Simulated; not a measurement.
# Timings for LiIn32O48: PBE, HSE06 and more

The system is a supercell of composition LiIn32O48 with a charge of +1 per cell. A run at the HSE06 level (81 atoms, 1×1×1 k mesh) needed 17 s, on one NVIDIA H100 GPU and 4 threads of an AMD EPYC 7R13 (Zen 3). Every run below took under a minute.

Cell: 81 atoms, edges of 10.289 Å, angles of 90°, 13.45 Å³ per atom. Single points with forces, run with an electronic-structure code. Settings: no spin polarisation. Hardware for each run: one NVIDIA H100 GPU and 4 threads of an AMD EPYC 7R13 (Zen 3).

| Method | Basis | k mesh | Gap (eV) | Largest force (eV/Å) | Wall time |
| --- | --- | --- | --- | --- | --- |
| PBE | PAW (an earlier set), 420 eV | 1×1×1 shifted | 2.03 | 0.048 | 3.0 s |
| r²SCAN | PAW (an earlier set), 500 eV | 1×1×1 | 1.43 | 0.087 | 4.2 s |
| HSE06 | PAW (an earlier set), 420 eV | 1×1×1 | 2.39 | 0.156 | 17 s |

No ratio to PBE is drawn for r²SCAN or HSE06, since the runs differ in settings.

Times are wall-clock times, each measured once on a shared host, where other jobs can slow it. Other jobs may have used the GPU too. The program was a development build of December 2026, and later builds may differ in speed. Gaps lie between the cell's highest filled and lowest empty level on the k mesh. Results belong to these settings; their convergence is not shown here.
